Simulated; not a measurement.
# Timings for C2FLiMg: r²SCAN, CCSD(T) and more

C2FLiMg (SMILES [Li][C]#[C][Mg][F]) has 5 atoms, and is taken here as neutral and with spin multiplicity 1. A run at the CCSD(T)/def2-TZVPP level (144 basis functions) took 35 s, on 1 thread of an AMD EPYC (Zen 3).

Neighbour distances: Mg–F 1.78 Å, Mg–C 2.00 Å, C–C 1.26 Å, Li–C 1.89 Å. Single points, computed with an electronic-structure code. Hardware for each run: 1 thread of an AMD EPYC (Zen 3).
- PBE0 (def2-TZVPD, 166 functions; also forces): 16 s; energy −383.42234 hartree, HOMO–LUMO gap 4.96 eV, dipole 8.44 D
- CCSD(T) (def2-TZVPP, 144 functions; 4 frozen orbitals): 35 s; energy −383.15364 hartree, correlation energy −0.82693 hartree

No ratio is drawn from the two times, since the runs differ in settings.

Another geometry was used too. Neighbour distances: Mg–F 1.72 Å, Mg–C 2.00 Å, C–C 1.21 Å, Li–C 1.85 Å. Single point, run with an electronic-structure code. Settings: def2-SVP (69 functions); no search from other starts. r²SCAN-D4 took 5.4 s on 1 thread of an AMD EPYC (Zen 3). Result: energy −383.32373 hartree.

The CCSD(T)/def2-TZVPP run was launched with `dft run input.yaml --threads 1 --pin off --max-ram 2610MiB --events-out events.jsonl --progress --plain --runs-dir runs`.

Each time is the wall time of a single run on a shared host, where other jobs can slow it. The times of the program are those of a development build of December 2026. Unless noted, its times include a search for a lower state from other starts. Results belong to these settings; their convergence is not shown here.
